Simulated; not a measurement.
# CHBrS2 at 11 levels of theory: results, times and hardware

CHBrS2 (SMILES Br.S=C=S) has 5 atoms, and is taken here as neutral and with spin multiplicity 1. A run at the CCSD(T)/def2-TZVPPD level (213 basis functions) needed 96 s, on 4 threads of an Arm Neoverse V1. Every run below took under five minutes.

Neighbour distances: C–S 1.54 to 1.55 Å, Br–H 1.43 Å. No bond of normal length joins HBr and CS2, which come within 2.61 Å. Single points, run with an electronic-structure code. Each one ran with 4 threads of an Arm Neoverse V1.

| Method | Basis | Energy (hartree) | Correlation energy (hartree) | HOMO–LUMO gap (eV) | Wall time | Notes |
| --- | --- | --- | --- | --- | --- | --- |
| PBE-D4 | def2-TZVPPD (213 functions) | −3408.53121 | – | – | 1.9 s |  |
| revPBE-D4 | def2-TZVPPD (213 functions) | −3408.94148 | – | – | 2.1 s |  |
| B97M-V | def2-TZVPPD (213 functions) | −3408.63341 | – | – | 7.5 s |  |
| r²SCAN-D4 | def2-TZVPPD (213 functions) | −3409.20689 | – | – | 4.9 s |  |
| HF | STO-3G (42 functions) | −3368.95177 | – | – | 0.15 s |  |
| B3LYP-D4 | def2-TZVPPD (213 functions) | −3409.36600 | – | – | 3.1 s |  |
| HSE06-D4 | def2-TZVPPD (213 functions) | −3408.66039 | – | – | 3.3 s |  |
| PBE0-D4 | def2-TZVPPD (213 functions) | −3408.67221 | – | 5.75 | 3.4 s |  |
| B2PLYP | def2-TZVPPD (213 functions) | −3408.63103 | – | – | 5.5 s | 20 frozen orbitals |
| MP2 | def2-QZVPPD (352 functions) | −3407.17732 | −1.14612 | – | 14 s | 20 frozen orbitals |
| CCSD(T) | def2-TZVPPD (213 functions) | −3406.81706 | −0.85757 | – | 96 s | 20 frozen orbitals |

With matching settings and hardware, PBE0-D4/def2-TZVPPD took about 1.8 times as long as PBE-D4/def2-TZVPPD, B2PLYP/def2-TZVPPD about 2.9 times and CCSD(T)/def2-TZVPPD about 50 times. No ratio to PBE-D4/def2-TZVPPD is drawn for MP2/def2-QZVPPD, since the runs differ in settings.

The CCSD(T)/def2-TZVPPD run was launched with `dft run in.yaml --threads 4 --pin off --events-out ev --progress --plain --max-ram 9574MiB`.

Each time is the wall time of a single run on a host shared with other jobs, which makes it rough. The program was a development build of December 2026, and later builds may differ in speed. Unless noted, its times include a search for a lower state from other starts. The results hold for the settings shown, and need not be converged.
